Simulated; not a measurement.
# The cost of calculations on BSiH5OF2

BSiH5OF2 has 10 atoms, and is taken here as neutral and with spin multiplicity 1. A geometry optimisation at the B3LYP-D4/cc-pVDZ level (99 basis functions) needed 29 s, on 2 threads of an Intel Xeon 6975P-C (Granite Rapids). Every run below took under a minute.

Neighbour distances at the start include: Si–O 1.70 Å, B–F 1.33 Å, Si–H 1.49 to 1.50 Å, O–H 0.98 Å. No bond of normal length joins BHF2 and SiH4O, which come within 2.12 Å. Geometry optimisation, run with an electronic-structure code. Settings: cc-pVDZ (99 functions). B3LYP-D4 took 29 s on 2 threads of an Intel Xeon 6975P-C (Granite Rapids). Result: energy −592.44229 hartree, dipole 4.09 D.

Neighbour distances at the start include: Si–O 1.68 Å, B–F 1.31 to 1.32 Å, Si–H 1.49 to 1.50 Å, O–H 0.98 Å. No bond of normal length joins BHF2 and SiH4O, which come within 1.87 Å. Geometry optimisation, run with an electronic-structure code. Settings: def2-SVP (99 functions). PBE0 took 56 s on 2 threads of an Intel Xeon 6975P-C (Granite Rapids). Result: energy −591.64752 hartree, dipole 4.78 D.

The B3LYP-D4/cc-pVDZ run was launched with `dft run input.yaml --threads 2 --pin off --max-ram 3072MiB --backend cpu --events-out ev --progress --plain --runs-dir out`.

Each time is the wall time of a single run on a host shared with other jobs, which makes it rough. The program was a development build of December 2026, and later builds may differ in speed. Unless noted, its times include a search for a lower state from other starts. Results belong to these settings; their convergence is not shown here.
